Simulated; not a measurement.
# How long does r²SCAN take for HfTi2Co9?

The system is a crystal of composition HfTi2Co9. A relaxation of cell and atoms at the r²SCAN level (12 atoms, 12×12×6 k mesh) finished in 19 min, on 2 threads of a virtual AMD Turin (Zen 5).

Starting cell: 12 atoms, space group P-3m1, edges of 5.128, 5.128 and 6.281 Å, angles of 90°, 90° and 120°, 11.92 Å³ per atom. Relaxation of cell and atoms, computed with an electronic-structure code. Further output: populations. Settings: plane waves to 500 eV with PAW; a 12×12×6 k mesh; spin-polarised. r²SCAN took 19 min on 2 threads of a virtual AMD Turin (Zen 5). Result: relaxed volume 11.95 Å³/atom, no gap, net moment 8.42 μB.

Starting cell: 12 atoms, space group P-3m1, edges of 5.058, 5.058 and 6.194 Å, angles of 90°, 90° and 120°, 11.43 Å³ per atom. Relaxation of cell and atoms, computed with an electronic-structure code. Further output: populations. Settings: plane waves to 420 eV with PAW; a 12×12×6 k mesh; spin-polarised. PBEsol took 11 min on 2 threads of an Intel Xeon 6975P-C (Granite Rapids). Result: relaxed volume 11.39 Å³/atom, no gap, net moment 2.31 μB.

The r²SCAN run was launched with `dft run input.yaml --threads 2 --pin off --max-ram 5120MiB --backend cpu --events-out ev --progress --plain --runs-dir out`.

Each time is the wall time of a single run on a shared host, where other jobs can slow it. The program was a development build of December 2026, and later builds may differ in speed. With spin, its times can include a search for a lower state. Some runs may not have reached the lowest state. Results belong to these settings; their convergence is not shown here.
